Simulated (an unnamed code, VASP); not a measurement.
# What r²SCAN cost for NbTe2

The system is a crystal of composition NbTe2. A relaxation of cell and atoms at the r²SCAN level (3 atoms, 12×12×4 k mesh) took 2.8 min in the unnamed code, on 1 thread of an Intel Xeon 6975P-C (Granite Rapids).

Starting cell: 3 atoms, space group P-6m2, edges of 3.618, 3.618 and 17.801 Å, angles of 90°, 90° and 120°, 67.25 Å³ per atom. Relaxation of cell and atoms, computed with the unnamed code. Settings: plane waves to 500 eV with PAW; a 12×12×4 k mesh; no spin polarisation. r²SCAN took 2.8 min on 1 thread of an Intel Xeon 6975P-C (Granite Rapids). Result: relaxed volume 70.88 Å³/atom, no gap.

Another cell: 3 atoms, space group P-6m2, edges of 3.589, 3.589 and 17.750 Å, angles of 90°, 90° and 120°, 66.00 Å³ per atom. Single point with forces and stress, run with VASP 6.6.1. Settings: plane waves to 520 eV with PAW (Nb_sv, Te); a 12×12×4 k mesh; no spin polarisation; LDA. Result: no gap, largest force 0.028 eV/Å.

The r²SCAN run was launched with `dft run input.yaml --threads 1 --pin off --max-ram 2560MiB --backend cpu --events-out ev --progress --plain --runs-dir out`.

Each time is the wall time of a single run on a host shared with other jobs, which makes it rough. The times of the unnamed code are those of a development build of December 2026. The results hold for the settings shown, and need not be converged.
